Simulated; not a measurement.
# What PBE and MP2 cost for SnNH3F

SnNH3F has 6 atoms, and is taken here as neutral and with spin multiplicity 2. A run at the MP2/def2-TZVP level (130 basis functions) finished in 5.1 s, on 1 thread of an Arm Neoverse V2. Every run below took under a minute.

Neighbour distances: Sn–F 1.94 Å, Sn–N 2.08 Å, Sn–H 1.71 Å, N–H 1.04 Å. Single points, computed with an electronic-structure code. Settings: def2-TZVP (130 functions); unrestricted; core potential. Each one ran with 1 thread of an Arm Neoverse V2.
- PBE: 3.6 s; energy −370.54514 hartree
- HF: 5.1 s; energy −369.02231 hartree
- B3LYP: 5.7 s; energy −370.79011 hartree
- ωB97M-V: 22 s; energy −370.61083 hartree
- MP2 (6 frozen orbitals): 5.1 s; energy −369.76269 hartree, correlation energy −0.74037 hartree

No ratio to PBE is drawn for B3LYP, ωB97M-V or MP2, because of searches for a lower state.

The MP2 run was launched with `dft run molecule.yaml --threads 1 --pin off --max-ram 3480MiB --events-out events.jsonl --progress --plain --runs-dir runs`.

Each time is the wall time of a single run on a shared host, where other jobs can slow it. The times of the program are those of a development build of December 2026. Unless noted, its times include a search for a lower state from other starts. Results belong to these settings; their convergence is not shown here.
